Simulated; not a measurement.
What PBE and CCSD(T) cost for C4H16Cl2CoN4

C4H16Cl2CoN4 has 27 atoms, and is taken here with a charge of +1 and with spin multiplicity 1. A run at the CCSD(T)/def2-SVP level (259 basis functions) needed 14 s, on one NVIDIA H100 GPU and 2 threads of an AMD EPYC 7R13 (Zen 3), building on an earlier run.

Neighbour distances include: Co–Cl 2.24 Å, Co–N 1.96 Å, C–N 1.48 Å, C–C 1.51 Å. Single points, computed with an electronic-structure code. Settings: no search from other starts. Each run used one NVIDIA H100 GPU and 2 threads of an AMD EPYC 7R13 (Zen 3).

Method     Basis                      Energy (hartree)  Correlation energy (hartree)  HOMO–LUMO gap (eV)  Wall time  Notes
PBE-D4     def2-SVP (259 functions)   −2682.43233       –                             2.00                2.4 s      started from an earlier run
r²SCAN-D4  def2-TZVP (463 functions)  −2684.14482       –                             2.69                3.1 s      density fitting; started from an earlier run
HF         6-31G (157 functions)      −2678.48455       –                             14.15               2.4 s
B3LYP-D4   6-31G (157 functions)      −2684.00362       –                             4.88                2.9 s
PBE0-D4    def2-SVP (259 functions)   −2682.53477       –                             5.22                3.2 s      started from an earlier run
MP2        def2-TZVP (463 functions)  −2681.53513       −2.50275                      –                   4.5 s      23 frozen orbitals; started from an earlier run
RPA@PBE    def2-TZVP (463 functions)  −2682.79723       −4.02145                      –                   5.0 s      23 frozen orbitals; started from an earlier run
CCSD(T)    def2-SVP (259 functions)   −2680.28164       −2.15359                      –                   14 s       23 frozen orbitals; started from an earlier run

No ratio to PBE-D4/def2-SVP is drawn for the higher levels, because of different settings or a start from an earlier run.

The CCSD(T)/def2-SVP run was launched with:
    dft run in.yaml --threads 2 --pin off --events-out ev --progress --plain --max-ram 22528MiB --backend cuda --devices 0, --max-vram 18GiB

Each time is the wall time of a single run on a host shared with other jobs, which makes it rough. Other jobs may have used the GPU too. The program was a development build of December 2026, and later builds may differ in speed. The results hold for the settings shown, and need not be converged.
